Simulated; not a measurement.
# Timings for CH5CdNS: r²SCAN50 and PBE-QIDH

CH5CdNS has 9 atoms, and is taken here with a charge of +1 and with spin multiplicity 2. A run at the PBE-QIDH/def2-TZVPP level (230 basis functions) took 39 s, on 4 threads of an Arm Neoverse V1. Every run below took under a minute.

Neighbour distances include: Cd–S 2.33 Å, Cd–N 2.01 Å, C–S 1.82 Å, N–H 1.01 Å. Single point with forces, computed with an electronic-structure code. Settings: def2-TZVP (169 functions); unrestricted; core potential. r²SCAN50 took 10 s on 4 threads of an Arm Neoverse V1. Result: energy −661.44932 hartree.

Another geometry was used too. Neighbour distances include: Cd–S 1.94 Å, Cd–N 2.15 Å, C–S 2.11 Å, N–H 1.15 to 1.27 Å. The geometry need not be a minimum. Single point with forces, computed with an electronic-structure code. Settings: def2-TZVPP (230 functions); unrestricted; density fitting; core potential. PBE-QIDH (7 frozen orbitals) took 39 s on 4 threads of an Arm Neoverse V1. Result: energy −661.03509 hartree.

The PBE-QIDH/def2-TZVPP run was launched with `dft run in.yaml --threads 4 --pin off --events-out ev --progress --plain --max-ram 10444MiB`.

Each time is the wall time of a single run on a shared host, where other jobs can slow it. The times of the program are those of a development build of December 2026. Unless noted, its times include a search for a lower state from other starts. The results hold for the settings shown, and need not be converged.
